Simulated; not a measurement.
# Timings for C2H9FSeSi2: HF and r²SCAN

C2H9FSeSi2 (SMILES F[SiH2]CC[Se][SiH3]) has 15 atoms, and is taken here as neutral and with spin multiplicity 1. A run at the r²SCAN-D4/def2-SVP level (155 basis functions) finished in 2.3 s, on 4 threads of an Arm Neoverse V1. Every run below took under ten seconds.

Neighbour distances include: Si–Se 2.27 Å, C–Se 1.99 Å, Si–F 1.61 Å, Si–C 1.90 Å. Single points, computed with an electronic-structure code. Each one ran with 4 threads of an Arm Neoverse V1.

| Method | Basis | Energy (hartree) | Wall time | Notes |
| --- | --- | --- | --- | --- |
| r²SCAN-D4 | def2-SVP (155 functions) | −3161.31413 | 2.3 s | no search from other starts |
| HF | STO-3G (60 functions) | −3122.92077 | 0.28 s |  |

No ratio is drawn from the two times, since the runs differ in settings.

The r²SCAN-D4/def2-SVP run was launched with `dft run input.yaml --threads 4 --pin off --max-ram 7830MiB --events-out events.jsonl --progress --plain --runs-dir runs`.

Each time is the wall time of a single run on a shared host, where other jobs can slow it. The times of the program are those of a development build of December 2026. Unless noted, its times include a search for a lower state from other starts. The results hold for the settings shown, and need not be converged.
